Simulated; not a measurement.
# C2H9AlClN: results and run times by method

C2H9AlClN has 14 atoms, and is taken here as neutral and with spin multiplicity 1. A geometry optimisation at the B3LYP-D4/def2-SVP level (123 basis functions) needed 62 s, on 4 threads of an Arm Neoverse N1. Every run below took under five minutes.

Neighbour distances at the start include: Al–N 1.78 Å, Al–C 1.96 to 1.97 Å, Cl–H 1.31 Å, N–H 1.02 Å. No bond of normal length joins C2H8AlN and HCl, which come within 2.09 Å. Geometry optimisation, computed with an electronic-structure code. Settings: def2-SVP (123 functions); unrestricted. B3LYP-D4 took 62 s on 4 threads of an Arm Neoverse N1. Result: energy −838.80064 hartree, dipole 1.40 D.

Neighbour distances at the start include: Al–N 1.88 Å, Al–C 1.96 Å, Cl–H 1.33 Å, N–H 1.02 Å. No bond of normal length joins C2H8AlN and HCl, which come within 2.31 Å. Geometry optimisation, computed with an electronic-structure code. Settings: def2-SVP (123 functions). PBE-D4 took 37 s on 4 threads of an Arm Neoverse N1. Result: energy −838.30595 hartree, dipole 5.58 D.

The B3LYP-D4 run was launched with `dft run input.yaml --threads 4 --pin off --max-ram 5120MiB --backend cpu --events-out ev --progress --plain --runs-dir out`.

Times are wall-clock times, each measured once on a host shared with other jobs, which makes it rough. The times of the program are those of a development build of December 2026. Unless noted, its times include a search for a lower state from other starts. Results belong to these settings; their convergence is not shown here.
